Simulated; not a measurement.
# Timings for CH3AlIn: HF and r²SCAN

CH3AlIn has 6 atoms, and is taken here as neutral and with spin multiplicity 2. A run at the r²SCAN-D4/def2-SVP level (73 basis functions) took 4.2 s, on 1 thread of an Intel Xeon Platinum 8259CL (Cascade Lake).

Neighbour distances: In–Al 2.93 Å, Al–C 1.87 Å, Al–H 1.76 Å, C–H 1.12 Å. Single points, run with an electronic-structure code. Settings: unrestricted. Hardware for each run: 1 thread of an Intel Xeon Platinum 8259CL (Cascade Lake).

| Method | Basis | Energy (hartree) | Wall time | Notes |
| --- | --- | --- | --- | --- |
| r²SCAN-D4 | def2-SVP (73 functions) | −472.21377 | 4.2 s | no search from other starts; core potential |
| HF | STO-3G (44 functions) | −5960.75325 | 6.0 s |  |

No ratio is drawn from the two times, since the runs differ in settings. ⟨S²⟩ of the unrestricted determinant reaches 1.80, against 0.75 for a pure spin state.

The r²SCAN-D4/def2-SVP run was launched with `dft run input.yaml --threads 1 --pin off --max-ram 2610MiB --events-out events.jsonl --progress --plain --runs-dir runs`.

Each time is the wall time of a single run on a shared host, where other jobs can slow it. The times of the program are those of a development build of December 2026. Unless noted, its times include a search for a lower state from other starts. The results hold for the settings shown, and need not be converged.
